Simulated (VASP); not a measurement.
# What PBE and r²SCAN cost for SrPb2N2

The system is a crystal of composition SrPb2N2. A run at the r²SCAN level (5 atoms, 12×12×4 k mesh) took 22 min in VASP, with 1 MPI rank on an AMD EPYC (Zen 5).

Starting cell: 5 atoms, space group P-3m1, edges of 3.582, 3.582 and 9.485 Å, angles of 90°, 90° and 120°, 21.08 Å³ per atom. Relaxations of cell and atoms, computed with VASP 6.6.1. Settings: plane waves to 600 eV with PAW (N, Pb_d, Sr_sv); no spin polarisation.

| Method | k mesh | Relaxed volume (Å³/atom) | Gap (eV) | Wall time | Hardware |
| --- | --- | --- | --- | --- | --- |
| PBE | 7×7×3 | 21.53 | 0.27 | 8.0 min | 1 MPI rank, Intel Xeon Platinum 8259CL (Cascade Lake) |
| PBEsol | 4×4×2 | 20.15 | 0.30 | 7.2 min | 1 MPI rank, Intel Xeon |

No ratio is drawn from the two times, since the runs differ in hardware and settings.

Another cell: 5 atoms, space group P-3m1, edges of 3.491, 3.491 and 9.244 Å, angles of 90°, 90° and 120°, 19.52 Å³ per atom. Single point with forces and stress, computed with VASP 6.6.1. Settings: plane waves to 660 eV with PAW (N, Pb_d, Sr_sv); a 12×12×4 k mesh; no spin polarisation. r²SCAN took 22 min with 1 MPI rank on an AMD EPYC (Zen 5). Result: gap 0.90 eV, pressure 7.2 GPa, largest force 0.777 eV/Å.

The forces show that the atoms are well away from equilibrium. The time of r²SCAN includes a first step with PBE, which took 7.9 min.

Each step of the r²SCAN run was launched with `mpirun -np 1 vasp_std > vasp.out`.

Times are wall-clock times, each measured once on a shared host, where other jobs can slow it. Gaps are read on the k mesh, which can miss the band edges. Results belong to these settings; their convergence is not shown here.
